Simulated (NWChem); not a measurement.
# Timings for C4H3O: HF, MP2 and more

C4H3O (SMILES CC#C[C]=O) has 8 atoms, and is taken here as neutral and with spin multiplicity 2. A run at the MP2/6-31+G* level (96 basis functions) finished in 1.7 min in NWChem, on 1 thread of an AMD EPYC 9R45 (Zen 5). Every run below took under five minutes.

Neighbour distances: C–O 1.18 Å, C–C 1.26 to 1.44 Å, C–H 1.09 Å. Single points with forces, run with NWChem 7.3.0. Settings: unrestricted. Hardware for each run: 1 thread of an AMD EPYC 9R45 (Zen 5).
- HF (6-31G*, 76 functions): 23 s; energy −227.96389 hartree, dipole 3.90 D
- B3LYP (6-31G*, 81 functions; Cartesian functions): 32 s; energy −229.32998 hartree, dipole 3.24 D
- MP2 (6-31+G*, 96 functions; 5 frozen orbitals): 1.7 min; energy −228.60690 hartree, correlation energy −0.63669 hartree

No ratio to HF/6-31G* is drawn for B3LYP/6-31G* or MP2/6-31+G*, since the runs differ in settings. ⟨S²⟩ of the unrestricted determinant reaches 1.06, against 0.75 for a pure spin state.

The MP2/6-31+G* run was launched with `nwchem work.nw > work.out`.

Times are wall-clock times, each measured once on a shared host, where other jobs can slow it. Results belong to these settings; their convergence is not shown here.
